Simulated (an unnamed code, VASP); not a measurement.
# Mg3Tl at 2 levels of theory: results, times and hardware

The system is a crystal of composition Mg3Tl. A run at the HSE06 level (4 atoms, 8×8×8 k mesh) took 20 min in the unnamed code, on 2 threads of an Arm Neoverse V2.

Cell: 4 atoms, space group I4/mmm, edges of 5.610 Å, angles of 132.4°, 132.4° and 69.5°, 23.58 Å³ per atom. Single point with forces, stress, bands on a path, DOS, populations and fields on a grid, computed with the unnamed code. Settings: plane waves to 420 eV with PAW; an 8×8×8 k mesh; no spin polarisation. HSE06 took 20 min on 2 threads of an Arm Neoverse V2. Result: no gap, pressure −0.6 GPa.

Another cell: 4 atoms, space group I4/mmm, edges of 5.504 Å, angles of 131.8°, 131.8° and 70.6°, 22.71 Å³ per atom. Single point with forces and stress, run with VASP 6.6.1. Settings: plane waves to 660 eV with PAW (Mg, Tl_d); a 4×4×4 shifted k mesh; no spin polarisation; r²SCAN. Result: no gap, pressure 0.0 GPa.

The HSE06 run was launched with `dft run input.yaml --threads 2 --pin off --max-ram 5120MiB --backend cpu --events-out ev --progress --plain --runs-dir out`.

Each time is the wall time of a single run on a shared host, where other jobs can slow it. The unnamed code was a development build of December 2026, and later builds may differ in speed. The 4×4×4 mesh is coarse, and a denser one would cost more. The results hold for the settings shown, and need not be converged.
